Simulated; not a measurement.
What PBE and CCSD(T) cost for C3H10Sn

C3H10Sn (SMILES CC[CH2][SnH3]) has 14 atoms, and is taken here as neutral and with spin multiplicity 1. A run at the CCSD(T)/def2-TZVPP level (283 basis functions) took 6.0 min, on 4 threads of an Arm Neoverse V1. Every run below took under ten minutes.

Neighbour distances: Sn–C 2.15 Å, C–C 1.52 Å, Sn–H 1.71 Å, C–H 1.09 to 1.10 Å. Single points, computed with an electronic-structure code. Settings: core potential. Each one ran with 4 threads of an Arm Neoverse V1.

Method     Basis                       Energy (hartree)  Correlation energy (hartree)  HOMO–LUMO gap (eV)  Dipole (D)  Wall time  Notes
PBE-D4     def2-TZVPP (283 functions)  −334.47621        –                             6.29                1.03        3.1 s      also forces
r²SCAN-D4  def2-TZVPP (283 functions)  −334.65739        –                             6.99                1.02        6.0 s      also forces
B3LYP-D4   def2-TZVPP (283 functions)  −334.75603        –                             7.70                1.00        6.0 s      also forces
PBE0-D4    def2-TZVPP (283 functions)  −334.51508        –                             8.16                –           3.6 s
ωB97X-V    def2-TZVPP (283 functions)  −334.60571        –                             12.13               –           10 s
B2PLYP     def2-TZVPP (283 functions)  −334.32081        –                             –                   –           7.0 s      7 frozen orbitals
MP2        def2-QZVPP (553 functions)  −333.92310        −1.12261                      –                   –           34 s       7 frozen orbitals
CCSD(T)    def2-TZVPP (283 functions)  −333.74762        −0.95473                      –                   –           6.0 min    7 frozen orbitals

At the same numerical settings on the same kind of machine, r²SCAN-D4/def2-TZVPP took about 2.0 times as long as PBE-D4/def2-TZVPP, and B3LYP-D4/def2-TZVPP about 2.0 times. No ratio to PBE-D4/def2-TZVPP is drawn for the other higher levels, since the runs differ in settings.

The CCSD(T)/def2-TZVPP run was launched with:
    dft run in.yaml --threads 4 --pin off --events-out ev --progress --plain --max-ram 10444MiB

Each time is the wall time of a single run on a host shared with other jobs, which makes it rough. The times of the program are those of a development build of December 2026. Unless noted, its times include a search for a lower state from other starts. The results hold for the settings shown, and need not be converged.
